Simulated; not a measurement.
# C3HF5 at 13 levels of theory: results, times and hardware

C3HF5 (SMILES FC=C(F)C(F)(F)F) has 9 atoms, and is taken here as neutral and with spin multiplicity 1. A run at the CCSD(T)/def2-TZVPP level (262 basis functions) finished in 5.1 min, on 8 threads of an Arm Neoverse V1. Every run below took under ten minutes.

Neighbour distances: C–F 1.32 to 1.33 Å, C–C 1.32 to 1.50 Å, C–H 1.08 Å. Single points, run with an electronic-structure code. Hardware for each run: 8 threads of an Arm Neoverse V1.

| Method | Basis | Energy (hartree) | Correlation energy (hartree) | HOMO–LUMO gap (eV) | Dipole (D) | Wall time | Notes |
| --- | --- | --- | --- | --- | --- | --- | --- |
| LDA | def2-TZVPP (262 functions) | −610.18897 | – | 5.31 | – | 0.90 s |  |
| BLYP-D4 | def2-TZVPP (262 functions) | −614.31062 | – | 5.36 | – | 1.5 s |  |
| B97M-V | def2-TZVPP (262 functions) | −614.19347 | – | 6.01 | – | 6.5 s |  |
| r²SCAN-D4 | def2-TZVPP (262 functions) | −614.10666 | – | 5.85 | 1.48 | 3.8 s | also forces |
| BHLYP-D4 | def2-TZVPP (262 functions) | −614.12321 | – | 10.17 | – | 2.3 s |  |
| HSE06-D4 | def2-TZVPP (262 functions) | −613.74326 | – | 6.98 | – | 2.3 s |  |
| PBE0-D4 | def2-TZVPP (262 functions) | −613.76897 | – | 7.77 | – | 2.2 s |  |
| PBE-QIDH | def2-TZVPP (262 functions) | −613.68082 | – | – | – | 4.2 s | 8 frozen orbitals |
| MP2 | def2-QZVPP (486 functions) | −613.48210 | −1.84546 | – | – | 16 s | 8 frozen orbitals |
| RPA@PBE | def2-TZVPP (262 functions) | −614.05547 | −2.54764 | – | – | 4.4 s | 8 frozen orbitals |
| CCSD(T) | def2-TZVPP (262 functions) | −613.37569 | −1.76546 | – | – | 5.1 min | 8 frozen orbitals |

On like hardware and at like settings, PBE-QIDH/def2-TZVPP took about 2.8 times as long as BLYP-D4/def2-TZVPP, RPA@PBE/def2-TZVPP about 3.0 times and CCSD(T)/def2-TZVPP about 210 times. No ratio to BLYP-D4/def2-TZVPP is drawn for r²SCAN-D4/def2-TZVPP or MP2/def2-QZVPP, since the runs differ in settings.

Neighbour distances at the start: C–F 1.33 to 1.35 Å, C–C 1.35 to 1.51 Å, C–H 1.10 Å. Geometry optimisations, computed with an electronic-structure code. Hardware for each run: 4 threads of an Arm Neoverse V1.

| Method | Basis | Energy (hartree) | Dipole (D) | Wall time |
| --- | --- | --- | --- | --- |
| PBE-D4 | def2-SVP (117 functions) | −613.03643 | 1.36 | 7.3 s |
| r²SCAN-D4 | def2-TZVPP (262 functions) | −614.10700 | 1.56 | 44 s |
| B3LYP-D4 | def2-TZVPP (262 functions) | −614.37654 | 1.61 | 43 s |

No ratio to PBE-D4/def2-SVP is drawn for r²SCAN-D4/def2-TZVPP or B3LYP-D4/def2-TZVPP, since the runs differ in settings.

The CCSD(T)/def2-TZVPP run was launched with `dft run in.yaml --threads 8 --pin off --events-out ev --progress --plain --max-ram 18278MiB`.

Times are wall-clock times, each measured once on a host shared with other jobs, which makes it rough. The times of the program are those of a development build of December 2026. Unless noted, its times include a search for a lower state from other starts. Results belong to these settings; their convergence is not shown here.
